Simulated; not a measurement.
# Timings for C22H24S3Si2: PBE and PBE0

C22H24S3Si2 has 51 atoms, and is taken here with a charge of +1 and with spin multiplicity 2. A run at the PBE0-D4/def2-TZVP level (1011 basis functions) finished in 22 s, on one NVIDIA H100 GPU and 2 threads of an AMD EPYC 7R13 (Zen 3). Every run below took under a minute.

Neighbour distances: C–S 1.75 to 1.76 Å, Si–C 1.85 to 1.89 Å, C–C 1.24 to 1.44 Å, C–H 1.10 to 1.11 Å. Single points, computed with an electronic-structure code. Settings: def2-TZVP (1011 functions); unrestricted; no search from other starts; density fitting. Each one ran with one NVIDIA H100 GPU and 2 threads of an AMD EPYC 7R13 (Zen 3).
- PBE-D4 (started from an earlier run): 14 s; energy −2624.61983 hartree
- PBE0-D4: 22 s; energy −2624.82706 hartree

No cost ratio is given, since the runs differ in settings.

The PBE0-D4 run was launched with `dft run in.yaml --threads 2 --pin off --events-out ev --progress --plain --max-ram 32768MiB --backend cuda --devices 0, --max-vram 18GiB`.

Each time is the wall time of a single run on a shared host, where other jobs can slow it. Other jobs may have used the GPU too. The times of the program are those of a development build of December 2026. Results belong to these settings; their convergence is not shown here.
